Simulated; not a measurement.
# CH5AlO2Si at 11 levels of theory: results, times and hardware

CH5AlO2Si (SMILES O=[CH][Al]([OH])[SiH3]) has 10 atoms, and is taken here as neutral and with spin multiplicity 1. A run at the CCSD(T)/def2-TZVPP level (247 basis functions) needed 1.9 min, on 4 threads of an Arm Neoverse V1.

Neighbour distances include: Al–Si 2.44 Å, Al–O 1.69 Å, Al–C 2.02 Å, C–O 1.21 Å. Single points, run with an electronic-structure code. Each run used 4 threads of an Arm Neoverse V1.

| Method | Basis | Energy (hartree) | Correlation energy (hartree) | HOMO–LUMO gap (eV) | Dipole (D) | Wall time | Notes |
| --- | --- | --- | --- | --- | --- | --- | --- |
| LDA | def2-TZVPP (247 functions) | −719.93239 | – | 1.87 | – | 1.4 s |  |
| revPBE-D4 | def2-TZVPP (247 functions) | −723.45322 | – | 2.02 | – | 2.1 s |  |
| B97M-V | def2-TZVPP (247 functions) | −723.42518 | – | 2.51 | – | 8.5 s |  |
| r²SCAN-D4 | def2-TZVPP (247 functions) | −723.45365 | – | 2.38 | 2.72 | 4.7 s | also forces |
| HSE06-D4 | def2-TZVPP (247 functions) | −723.14040 | – | 3.55 | – | 3.4 s |  |
| PBE0-D4 | def2-TZVPP (247 functions) | −723.16246 | – | 4.33 | – | 3.1 s |  |
| r²SCAN0-D4 | def2-TZVPP (247 functions) | −723.41427 | – | 4.58 | – | 5.5 s |  |
| B2PLYP | def2-TZVPP (247 functions) | −723.23823 | – | – | – | 6.0 s | 13 frozen orbitals |
| MP2 | def2-QZVPP (461 functions) | −722.39651 | −0.88750 | – | – | 24 s | 13 frozen orbitals |
| RPA@PBE | def2-TZVPP (247 functions) | −722.77809 | −1.36205 | – | – | 8.0 s | 13 frozen orbitals |
| CCSD(T) | def2-TZVPP (247 functions) | −722.38082 | −0.89669 | – | – | 1.9 min | 13 frozen orbitals |

With matching settings and hardware, B2PLYP/def2-TZVPP took about 4.5 times as long as LDA/def2-TZVPP, RPA@PBE/def2-TZVPP about 5.9 times and CCSD(T)/def2-TZVPP about 86 times. No ratio to LDA/def2-TZVPP is drawn for r²SCAN-D4/def2-TZVPP or MP2/def2-QZVPP, since the runs differ in settings.

Each time is the wall time of a single run on a shared host, where other jobs can slow it. The times of the program are those of a development build of December 2026. Unless noted, its times include a search for a lower state from other starts. Results belong to these settings; their convergence is not shown here.
